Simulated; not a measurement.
# What PBE and CCSD(T) cost for SiH5SCl

SiH5SCl (SMILES S.[SiH3]Cl) has 8 atoms, and is taken here as neutral and with spin multiplicity 1. A run at the CCSD(T)/def2-TZVPPD level (235 basis functions) took 62 s, on 4 threads of an Arm Neoverse V1. Every run below took under five minutes.

Neighbour distances: Si–Cl 2.06 Å, S–H 1.34 Å, Si–H 1.48 Å. No bond of normal length joins H2S and SiH3Cl, which come within 3.29 Å. Single points, computed with an electronic-structure code. Each one ran with 4 threads of an Arm Neoverse V1.

| Method | Basis | Energy (hartree) | Correlation energy (hartree) | HOMO–LUMO gap (eV) | Wall time | Notes |
| --- | --- | --- | --- | --- | --- | --- |
| BLYP-D4 | def2-TZVPPD (235 functions) | −1150.95690 | – | – | 2.5 s |  |
| PBE-D4 | def2-TZVPPD (235 functions) | −1150.44603 | – | – | 2.0 s |  |
| B97M-V | def2-TZVPPD (235 functions) | −1150.66998 | – | – | 8.5 s |  |
| r²SCAN-D4 | def2-TZVPPD (235 functions) | −1150.87697 | – | – | 4.7 s |  |
| HF | STO-3G (32 functions) | −1136.28450 | – | – | 0.10 s |  |
| B3LYP-D4 | def2-TZVPPD (235 functions) | −1151.03606 | – | – | 3.8 s |  |
| PBE0-D4 | def2-TZVPPD (235 functions) | −1150.54994 | – | 7.22 | 3.5 s |  |
| ωB97M-V | def2-TZVPPD (235 functions) | −1150.88183 | – | – | 10 s |  |
| B2PLYP | def2-TZVPPD (235 functions) | −1150.58247 | – | – | 6.5 s | 15 frozen orbitals |
| MP2 | def2-QZVPPD (399 functions) | −1149.55159 | −0.56261 | – | 17 s | 15 frozen orbitals |
| CCSD(T) | def2-TZVPPD (235 functions) | −1149.55875 | −0.60231 | – | 62 s | 15 frozen orbitals |

At the same numerical settings on the same kind of machine, ωB97M-V/def2-TZVPPD took about 5.0 times as long as PBE-D4/def2-TZVPPD, B2PLYP/def2-TZVPPD about 3.2 times and CCSD(T)/def2-TZVPPD about 31 times. No ratio to PBE-D4/def2-TZVPPD is drawn for MP2/def2-QZVPPD, since the runs differ in settings.

The CCSD(T)/def2-TZVPPD run was launched with `dft run in.yaml --threads 4 --pin off --events-out ev --progress --plain --max-ram 9574MiB`.

Each time is the wall time of a single run on a host shared with other jobs, which makes it rough. The times of the program are those of a development build of December 2026. Unless noted, its times include a search for a lower state from other starts. Results belong to these settings; their convergence is not shown here.
